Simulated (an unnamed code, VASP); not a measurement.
# Si32C33 at 3 levels of theory: results, times and hardware

The system is a supercell of composition Si32C33. A run at the HSE06 level (65 atoms, 1×1×1 shifted k mesh) took 14 s in the unnamed code, on one NVIDIA GB300 GPU and 8 threads of an Arm Neoverse V2.

Cell: 65 atoms, edges of 8.714 Å, angles of 90°, 10.18 Å³ per atom. Single points with forces, populations and analysis of states, run with the unnamed code. Settings: a 1×1×1 shifted k mesh; no spin polarisation; symmetry off. Each one ran with one NVIDIA GB300 GPU and 8 threads of an Arm Neoverse V2.

| Method | Basis | Gap (eV) | Largest force (eV/Å) | Wall time |
| --- | --- | --- | --- | --- |
| r²SCAN | PAW, 500 eV | 1.22 | 0.471 | 3.4 s |
| HSE06 | PAW, 420 eV | – | 0.400 | 14 s |

No cost ratio is given, since the runs differ in settings. At one k point in this cell, the results of HSE06 may be off.

The cell is the same as above. Single points with forces and stress, computed with VASP 6.6.1. Settings: plane waves to 520 eV with PAW (C, Si); a 1×1×1 shifted k mesh; no spin polarisation; symmetry off.

| Method | Gap (eV) | Pressure (GPa) | Largest force (eV/Å) | Hardware |
| --- | --- | --- | --- | --- |
| PBEsol | 0.39 | 3.9 | 0.248 | 1 MPI rank, AMD EPYC 7R13 (Zen 3) |
| r²SCAN | 0.68 | 3.4 | 0.329 | 1 MPI rank, Intel Xeon 6975P-C (Granite Rapids) |

From PBEsol to r²SCAN the gap goes from 0.39 to 0.68 eV.

Each step of the r²SCAN (VASP) run was launched with `mpirun -np 1 vasp_std > vasp.out`.

Times are wall-clock times, each measured once on a shared host, where other jobs can slow it. Other jobs may have used the GPU too. The unnamed code was a development build of December 2026, and later builds may differ in speed. Gaps lie between the cell's highest filled and lowest empty level on the k mesh. The 1×1×1 mesh is coarse, and a denser one would cost more. The results hold for the settings shown, and need not be converged.
